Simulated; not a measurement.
# C2H8NaOSi: results and run times by method

C2H8NaOSi has 13 atoms, and is taken here with a charge of +1 and with spin multiplicity 1. A run at the r²SCAN-D4/def2-SVP level (115 basis functions) took 3.3 s, on 2 threads of an Arm Neoverse V1.

Neighbour distances include: Na–Si 3.14 Å, Si–O 1.68 Å, Si–C 1.90 Å, Na–O 2.09 Å. Single points, computed with an electronic-structure code. Each one ran with 2 threads of an Arm Neoverse V1.

| Method | Basis | Energy (hartree) | Wall time | Notes |
| --- | --- | --- | --- | --- |
| r²SCAN-D4 | def2-SVP (115 functions) | −607.49858 | 3.3 s | no search from other starts |
| HF | STO-3G (41 functions) | −598.79603 | 0.20 s |  |

No cost ratio is given, since the runs differ in settings.

The r²SCAN-D4/def2-SVP run was launched with `dft run input.yaml --threads 2 --pin off --max-ram 4350MiB --events-out events.jsonl --progress --plain --runs-dir runs`.

Times are wall-clock times, each measured once on a shared host, where other jobs can slow it. The times of the program are those of a development build of December 2026. Unless noted, its times include a search for a lower state from other starts. The results hold for the settings shown, and need not be converged.
